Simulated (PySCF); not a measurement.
# Timings for C2H8NOSi2: B97-D and B3LYP

C2H8NOSi2 (SMILES C[N+]#C[SiH2]O[SiH3]) has 14 atoms, and is taken here with a charge of +1 and with spin multiplicity 1. A TDDFT calculation at the B3LYP/def2-SVPD level (195 basis functions) finished in 46 s in PySCF, on 1 thread of an Arm Neoverse N1. Every run below took under a minute.

Neighbour distances include: Si–O 1.58 to 1.68 Å, Si–C 1.97 Å, C–N 1.15 to 1.38 Å, Si–H 1.45 to 1.46 Å. TDDFT calculation with polarisability and fields on a grid, run with PySCF 2.14.0 (with in-house routines). Settings: def2-SVPD (195 functions); density fitting; continuum solvent, methanol. B3LYP (6 singlets) took 46 s on 1 thread of an Arm Neoverse N1. Result: lowest singlet excitation 5.90 eV, HOMO–LUMO gap 6.82 eV.

The geometry is the same as above. NMR calculation, run with PySCF 2.14.0 (with in-house routines). Settings: pcSseg-1 (156 functions); density fitting; continuum solvent, methanol. B97-D took 19 s on 1 thread of an Arm Neoverse N1. Result: mean C shielding 111.4 ppm, mean H shielding 26.91 ppm, HOMO–LUMO gap 5.03 eV.

Times are wall-clock times, each measured once on a host shared with other jobs, which makes it rough. The results hold for the settings shown, and need not be converged.
